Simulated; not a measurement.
# How long does PBE0 take for C7H4FNO?

C7H4FNO (SMILES Fc1cccc2nocc12) has 14 atoms, and is taken here as neutral and with spin multiplicity 1. A geometry optimisation at the PBE0-D4/def2-TZVP level (334 basis functions) took 54 s, on 4 threads of an Intel Xeon Platinum 8488C (Sapphire Rapids). Every run below took under a minute.

Neighbour distances at the start include: C–F 1.34 Å, N–O 1.38 Å, C–O 1.34 Å, C–N 1.34 Å. Geometry optimisations, run with an electronic-structure code.

| Method | Basis | Energy (hartree) | Dipole (D) | Wall time | Hardware |
| --- | --- | --- | --- | --- | --- |
| PBE-D4 | def2-SVP (160 functions) | −498.00089 | 1.98 | 11 s | 4 threads, Arm Neoverse V2 |
| HF | 6-31G* (158 functions) | −496.07237 | 2.46 | 19 s | 4 threads, Arm Neoverse V2 |
| PBE0-D4 | def2-TZVP (334 functions) | −498.55945 | 2.04 | 54 s | 4 threads, Intel Xeon Platinum 8488C (Sapphire Rapids) |

No ratio to PBE-D4/def2-SVP is drawn for PBE0-D4/def2-TZVP, since the runs differ in hardware and settings.

The PBE0-D4/def2-TZVP run was launched with `dft run input.yaml --threads 4 --pin off --max-ram 10240MiB --backend cpu --events-out ev --progress --plain --runs-dir out`.

Each time is the wall time of a single run on a host shared with other jobs, which makes it rough. The times of the program are those of a development build of December 2026. Unless noted, its times include a search for a lower state from other starts. The results hold for the settings shown, and need not be converged.
